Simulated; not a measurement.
# What PBE and r²SCAN cost for KO3Cl

The system is a periodic cell of composition KO3Cl. A run at the r²SCAN level (10 atoms, 6×6×6 k mesh) finished in 51 s, on 1 thread of an Arm Neoverse V1. Every run below took under five minutes.

Cell: 10 atoms, edges of 7.714 Å, angles of 43.3°, 19.61 Å³ per atom. Single points with forces and stress, run with an electronic-structure code. Settings: a 6×6×6 k mesh; no spin polarisation. Hardware for each run: 1 thread of an Arm Neoverse V1.

| Method | Basis | Gap (eV) | Pressure (GPa) | Largest force (eV/Å) | Wall time | Notes |
| --- | --- | --- | --- | --- | --- | --- |
| PBE | PAW, 420 eV | 5.17 | 0.0 | 0.003 | 3.5 min | also bands on a path, DOS, Bader charges, populations and fields on a grid |
| r²SCAN | PAW, 500 eV | 5.64 | −2.9 | 0.668 | 51 s |  |

No cost ratio is given, since the runs differ in settings.

The r²SCAN run was launched with `dft run input.yaml --threads 1 --pin off --max-ram 2560MiB --backend cpu --events-out ev --progress --plain --runs-dir out`.

Times are wall-clock times, each measured once on a host shared with other jobs, which makes it rough. The times of the program are those of a development build of December 2026. Gaps are read on the k mesh, which can miss the band edges. The results hold for the settings shown, and need not be converged.
